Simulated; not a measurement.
# C6H12HfO6 at 4 levels of theory: results, times and hardware

C6H12HfO6 has 25 atoms, and is taken here as neutral and with spin multiplicity 3, which need not be its ground state. A run at the PBE0-D4/def2-TZVP level (484 basis functions) finished in 8.0 s, on one NVIDIA H100 GPU and 2 threads of an AMD EPYC 7R13 (Zen 3).

Neighbour distances include: Hf–O 1.93 to 2.29 Å, Hf–C 2.59 to 2.60 Å, C–O 1.26 to 1.39 Å, C–C 1.49 Å. Single points, run with an electronic-structure code. Settings: unrestricted; no search from other starts; core potential. Each run used one NVIDIA H100 GPU and 2 threads of an AMD EPYC 7R13 (Zen 3).

| Method | Basis | Energy (hartree) | Wall time | Notes |
| --- | --- | --- | --- | --- |
| PBE-D4 | def2-TZVP (484 functions) | −734.90722 | 8.0 s | density fitting; started from an earlier run |
| r²SCAN-D4 | def2-TZVP (484 functions) | −735.31529 | 11 s | density fitting; started from an earlier run |
| PBE0-D4 | def2-TZVP (484 functions) | −734.86166 | 8.0 s | density fitting |
| ωB97M-V | def2-SVPD (389 functions) | −734.50753 | 17 s |  |

No ratio to PBE-D4/def2-TZVP is drawn for r²SCAN-D4/def2-TZVP, PBE0-D4/def2-TZVP or ωB97M-V/def2-SVPD, because of different settings or a start from an earlier run.

The PBE0-D4/def2-TZVP run was launched with `dft run in.yaml --threads 2 --pin off --events-out ev --progress --plain --max-ram 22528MiB --backend cuda --devices 0, --max-vram 18GiB`.

Each time is the wall time of a single run on a host shared with other jobs, which makes it rough. Other jobs may have used the GPU too. The times of the program are those of a development build of December 2026. Results belong to these settings; their convergence is not shown here.
